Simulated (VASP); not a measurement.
Ba2CaTlO6 at 2 levels of theory: results, times and hardware

The system is a crystal of composition Ba2CaTlO6. A run at the r²SCAN level (10 atoms, 7×7×7 k mesh) needed 19 min in VASP, with 1 MPI rank on an Intel Xeon.

Cell: 10 atoms, space group Fm-3m, edges of 6.150 Å, angles of 60°, 16.44 Å³ per atom. Single point with forces and stress, computed with VASP 6.6.1. Settings: plane waves to 660 eV with PAW (Ba_sv, Ca_sv, O, Tl_d); a 7×7×7 k mesh; no spin polarisation. r²SCAN took 19 min with 1 MPI rank on an Intel Xeon. Result: no gap, pressure −0.2 GPa, largest force 1.693 eV/Å.

The forces show that the atoms are well away from equilibrium. The time of r²SCAN includes a first step with PBE, which took 5.5 min.

Another cell: 10 atoms, space group Fm-3m, edges of 6.098 Å, angles of 60°, 16.04 Å³ per atom. Single point with forces and stress, computed with VASP 6.6.1. Settings: plane waves to 600 eV with PAW (Ba_sv, Ca_sv, O, Tl_d); a 4×4×4 k mesh; no spin polarisation. PBE took 78 s with 1 MPI rank on an AMD EPYC 9R45 (Zen 5). Result: no gap, pressure 5.2 GPa, largest force 2.058 eV/Å.

The forces show that the atoms are well away from equilibrium.

Each step of the r²SCAN run was launched with:
    mpirun -np 1 vasp_std > vasp.out

Times are wall-clock times, each measured once on a shared host, where other jobs can slow it. The results hold for the settings shown, and need not be converged.
